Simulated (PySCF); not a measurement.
# C5H5NSSi at 2 levels of theory: results, times and hardware

C5H5NSSi (SMILES C#Cc1cc([SiH3])ns1) has 13 atoms, and is taken here as neutral and with spin multiplicity 1. A run at the PBE0/def2-SVP level (145 basis functions) finished in 7.5 s in PySCF, on 1 thread of an Arm Neoverse V1.

Neighbour distances include: N–S 1.63 Å, C–S 1.74 Å, Si–C 1.88 Å, C–N 1.31 Å. Single point, run with PySCF 2.14.0 (with in-house routines). Settings: def2-SVP (145 functions); density fitting; continuum solvent, acetone. PBE0 took 7.5 s on 1 thread of an Arm Neoverse V1. Result: energy −934.93203 hartree, HOMO–LUMO gap 5.65 eV, dipole 2.63 D.

The geometry is the same as above. NMR calculation, run with PySCF 2.14.0 (with in-house routines). Settings: pcSseg-1 (175 functions); density fitting; continuum solvent, acetone. KT2 took 16 s on 1 thread of an Arm Neoverse V1. Result: mean C shielding 64.9 ppm, mean H shielding 26.35 ppm, HOMO–LUMO gap 3.81 eV.

Times are wall-clock times, each measured once on a host shared with other jobs, which makes it rough. Results belong to these settings; their convergence is not shown here.
